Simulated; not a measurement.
What PBE and CCSD(T) cost for C4H14SSn

C4H14SSn has 20 atoms, and is taken here as neutral and with spin multiplicity 1. A run at the CCSD(T)/def2-TZVPP level finished in 26 s, on one NVIDIA H100 GPU and 2 threads of an AMD EPYC 7R13 (Zen 3). Every run below took under a minute.

Neighbour distances: Sn–S 2.93 Å, Sn–C 2.14 to 2.44 Å, S–H 1.35 Å, C–H 1.10 Å. No bond of normal length joins C4H13SSn and H, which come within 1.36 Å. The geometry comes from a search for a transition state. Single points, run with an electronic-structure code. Settings: def2-TZVPP; core potential.

Method     Energy (hartree)  Dipole (D)  Wall time  Hardware                                                Notes
LDA        −770.09119        3.37        2.1 s      8 threads, Intel Xeon Platinum 8488C (Sapphire Rapids)  also forces
PBE-D4     −772.96543        3.34        2.8 s      8 threads, Intel Xeon Platinum 8488C (Sapphire Rapids)  also forces
B97M-V     −773.26438        3.37        7.7 s      8 threads, Intel Xeon Platinum 8488C (Sapphire Rapids)  also forces
r²SCAN-D4  −773.31788        3.49        4.2 s      8 threads, Intel Xeon Platinum 8488C (Sapphire Rapids)  also forces
B3LYP-D4   −773.49181        3.51        6.1 s      8 threads, Intel Xeon Platinum 8488C (Sapphire Rapids)  also forces
PBE0-D4    −773.03637        3.54        5.9 s      8 threads, Intel Xeon Platinum 8488C (Sapphire Rapids)  also forces
ωB97M-V    −773.16802        3.64        11 s       8 threads, Intel Xeon Platinum 8488C (Sapphire Rapids)  also forces
PBE-QIDH   −772.72039        –           7.8 s      8 threads, Intel Xeon Platinum 8488C (Sapphire Rapids)
MP2        −771.76997        –           6.2 s      8 threads, Intel Xeon Platinum 8488C (Sapphire Rapids)
CCSD(T)    −771.88840        –           26 s       1 × NVIDIA H100 + 2 threads, AMD EPYC 7R13 (Zen 3)

At the same numerical settings on the same kind of machine, r²SCAN-D4 took about 1.5 times as long as PBE-D4, and ωB97M-V about 4.0 times. No ratio to PBE-D4 is drawn for PBE-QIDH, MP2 or CCSD(T), since the runs differ in hardware or settings.

The MP2 run was launched with:
    dft run input.yaml --threads 8 --pin off --max-ram 18432MiB --backend cpu --events-out ev --progress --plain --runs-dir out

Times are wall-clock times, each measured once on a shared host, where other jobs can slow it. Other jobs may have used the GPU too. The program was a development build of December 2026, and later builds may differ in speed. Unless noted, its times include a search for a lower state from other starts. Results belong to these settings; their convergence is not shown here.
